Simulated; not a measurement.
# Pb4O3 at 3 levels of theory: results, times and hardware

Pb4O3 has 7 atoms, and is taken here with a charge of −1 and with spin multiplicity 2. A run at the PBE0-D4/def2-SVP level (146 basis functions) took 11 s, on 4 threads of an Intel Xeon 6975P-C (Granite Rapids). Every run below took under a minute.

Neighbour distances: Pb–Pb 3.33 to 3.46 Å, Pb–O 2.28 to 2.29 Å. Single points, run with an electronic-structure code. Settings: def2-SVP (146 functions); unrestricted; no search from other starts; core potential. Hardware for each run: 4 threads of an Intel Xeon 6975P-C (Granite Rapids).

| Method | Energy (hartree) | Wall time | Notes |
| --- | --- | --- | --- |
| PBE-D4 | −997.12829 | 6.5 s | started from an earlier run |
| CAM-B3LYP-D4 | −996.97800 | 19 s | started from an earlier run |
| PBE0-D4 | −996.95480 | 11 s |  |

No ratio to PBE-D4 is drawn for CAM-B3LYP-D4 or PBE0-D4, because of different settings or a start from an earlier run. The highest filled level lies above zero in at least one run, where the extra charge is then held only by the finite basis.

The PBE0-D4 run was launched with `dft run in.yaml --threads 4 --pin off --events-out ev --progress --plain --max-ram 4787MiB`.

Times are wall-clock times, each measured once on a shared host, where other jobs can slow it. The program was a development build of December 2026, and later builds may differ in speed. Results belong to these settings; their convergence is not shown here.
